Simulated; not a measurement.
BSi53H: results and run times by method

The system is a supercell of composition BSi53H with a charge of −1 per cell. A run at the HSE06 level (55 atoms, 1×1×1 shifted k mesh) took 79 s, on 8 threads of an Intel Xeon 6975P-C (Granite Rapids), building on an earlier run. Every run below took under five minutes.

Cell: 55 atoms, edges of 11.603 Å, angles of 60°, 20.08 Å³ per atom. Single points with forces, computed with an electronic-structure code. Settings: spin-polarised; total moment held. Each run used 8 threads of an Intel Xeon 6975P-C (Granite Rapids).

Method  Basis                         k mesh         Gap (eV)  Largest force (eV/Å)  Net moment (μB)  Wall time  Notes
r²SCAN  PAW (an earlier set), 500 eV  2×2×2 shifted  none      0.069                 1.00             41 s
HSE06   PAW (an earlier set), 420 eV  1×1×1 shifted  –         0.377                 –                79 s       started from an earlier run; also populations, field gradients and analysis of states

No cost ratio is given, since the runs differ in settings. At one k point in this cell, the results of HSE06 may be off.

The HSE06 run was launched with:
    dft run input.yaml --threads 8 --pin off --max-ram 18841MiB --backend cpu --events-out ev --progress --plain --runs-dir out

Each time is the wall time of a single run on a host shared with other jobs, which makes it rough. The times of the program are those of a development build of December 2026. With spin, its times can include a search for a lower state. The results hold for the settings shown, and need not be converged.
